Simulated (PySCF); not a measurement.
# The cost of calculations on C6H15PSi

C6H15PSi (SMILES CCP1CC(C)C1[SiH3]) has 23 atoms, and is taken here as neutral and with spin multiplicity 1. An NMR calculation at the PBE0/pcSseg-1 level (225 basis functions) finished in 47 s in PySCF, on 1 thread of an Arm Neoverse V1. Every run below took under five minutes.

Neighbour distances include: C–P 1.86 to 1.89 Å, Si–C 1.88 Å, C–C 1.52 to 1.55 Å, Si–H 1.50 Å. NMR calculations, run with PySCF 2.14.0 (with in-house routines). Settings: pcSseg-1 (225 functions); density fitting. Each one ran with 1 thread of an Arm Neoverse V1.

| Method | Mean C shielding (ppm) | Mean H shielding (ppm) | HOMO–LUMO gap (eV) | Wall time | Notes |
| --- | --- | --- | --- | --- | --- |
| CAM-B3LYP | 157.6 | 29.44 | 9.21 | 70 s |  |
| PBE0 | 159.7 | 29.26 | 6.91 | 47 s | continuum solvent, tetrahydrofuran |

No cost ratio is given, since the runs differ in settings.

Each time is the wall time of a single run on a shared host, where other jobs can slow it. The results hold for the settings shown, and need not be converged.
